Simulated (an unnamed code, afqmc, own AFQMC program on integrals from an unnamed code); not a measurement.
# ZnNHCl at 8 levels of theory: results, times and hardware

ZnNHCl has 4 atoms, and is taken here as neutral and with spin multiplicity 4, which need not be its ground state. A run at the AFQMC/CISD/def2-TZVP level (122 basis functions) finished in afqmc, on one NVIDIA H100 GPU and 2 threads of an AMD EPYC 7R13 (Zen 3), building on an earlier run.

Neighbour distances: Zn–Cl 2.24 Å, Zn–N 2.17 Å, N–H 1.04 Å. Single points, run with the unnamed code. Settings: unrestricted.

| Method | Basis | Energy (hartree) | Correlation energy (hartree) | Wall time | Hardware | Notes |
| --- | --- | --- | --- | --- | --- | --- |
| PBE | def2-TZVP (122 functions) | −2294.35989 | – | 2.8 s | 1 thread, AMD EPYC 7R13 (Zen 3) |  |
| r²SCAN | def2-TZVP (122 functions) | −2294.81413 | – | 7.5 s | 1 thread, AMD EPYC 7R13 (Zen 3) |  |
| B3LYP | def2-TZVP (122 functions) | −2294.94846 | – | 4.5 s | 1 thread, AMD EPYC 7R13 (Zen 3) |  |
| PBE0 | def2-TZVP (122 functions) | −2294.41866 | – | 4.1 s | 1 thread, AMD EPYC 7R13 (Zen 3) |  |
| ωB97M-V | def2-TZVP (122 functions) | −2294.73820 | – | 15 s | 1 thread, AMD EPYC 7R13 (Zen 3) |  |
| B2PLYP | def2-TZVP (122 functions) | −2294.40174 | – | 6.5 s | 1 thread, AMD EPYC 7R13 (Zen 3) | 15 frozen orbitals |
| CCSD(T) | def2-TZVPP (151 functions) | −2293.16306 | −0.82522 | 5.5 s | 1 × NVIDIA H100 + 1 thread, AMD EPYC 7R13 (Zen 3) | 15 frozen orbitals |
| CCSD(T) | def2-QZVPP (257 functions) | −2293.28799 | −0.89285 | 19 s | 1 × NVIDIA H100 + 1 thread, AMD EPYC 7R13 (Zen 3) | 15 frozen orbitals |

No ratio to PBE/def2-TZVP is drawn for the higher levels, because of different hardware or settings or searches for a lower state.

The geometry is the same as above. Single point, computed with afqmc (an in-house AFQMC program). Settings: def2-TZVP (122 functions); unrestricted; 25 correlated electrons; integrals made beforehand. AFQMC/CISD (phaseless, with the CISD trial state; statistical error 0.42 millihartree) result: energy −2293.08133 hartree.

Neighbour distances at the start: Zn–Cl 1.43 Å, Zn–N 1.80 Å, N–H 1.00 Å. Geometry optimisation, computed with the unnamed code. Settings: def2-SVP (68 functions); unrestricted. PBE0 took 47 s on one NVIDIA H100 GPU and 1 thread of an AMD EPYC 7R13 (Zen 3). Result: energy −2293.93561 hartree, dipole 2.42 D.

The AFQMC/CISD/def2-TZVP run was launched with `afqmc ham --method phaseless --trial cisd --walkers 900 --populations 20 --least-time 60 --time-step 0.005 --steps-per-block 50 --equilibration-blocks 40 --max-blocks 4000 --target-error 0.0003 --factor-cut 1e-05 --start spin_pure --seed 4040 --release-times 0.21,0.42,0.63,0.9 --release-step 0.03 --release-every 5 --taylor-order 6`.

Times are wall-clock times, each measured once on a shared host, where other jobs can slow it. Other jobs may have used the GPU too. The times of the unnamed code are those of a development build of December 2026. Unless noted, its times include a search for a lower state from other starts. Results belong to these settings; their convergence is not shown here.
